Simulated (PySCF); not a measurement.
# C7H10 at 2 levels of theory: results, times and hardware

C7H10 (SMILES C=CC(=C)C(=C)C) has 17 atoms, and is taken here as neutral and with spin multiplicity 1. A TDDFT calculation at the PBE0/def2-SVPD level (220 basis functions) finished in 35 s in PySCF, on 1 thread of an Arm Neoverse V1.

Neighbour distances: C–C 1.32 to 1.50 Å, C–H 1.08 to 1.09 Å. TDDFT calculations with polarisability, run with PySCF 2.14.0 (with in-house routines). Settings: density fitting. Each one ran with 1 thread of an Arm Neoverse V1.

| Method | Basis | Lowest singlet excitation (eV) | HOMO–LUMO gap (eV) | Wall time | Notes |
| --- | --- | --- | --- | --- | --- |
| PBE0 | def2-SVPD (220 functions) | 5.19 | 5.84 | 35 s | 6 singlets and 2 triplets |
| WP04 | 6-31G* (118 functions) | 5.02 | 4.99 | 10 s | 1 singlet |

No ratio is drawn from the two times, since the runs differ in settings.

Each time is the wall time of a single run on a host shared with other jobs, which makes it rough. Results belong to these settings; their convergence is not shown here.
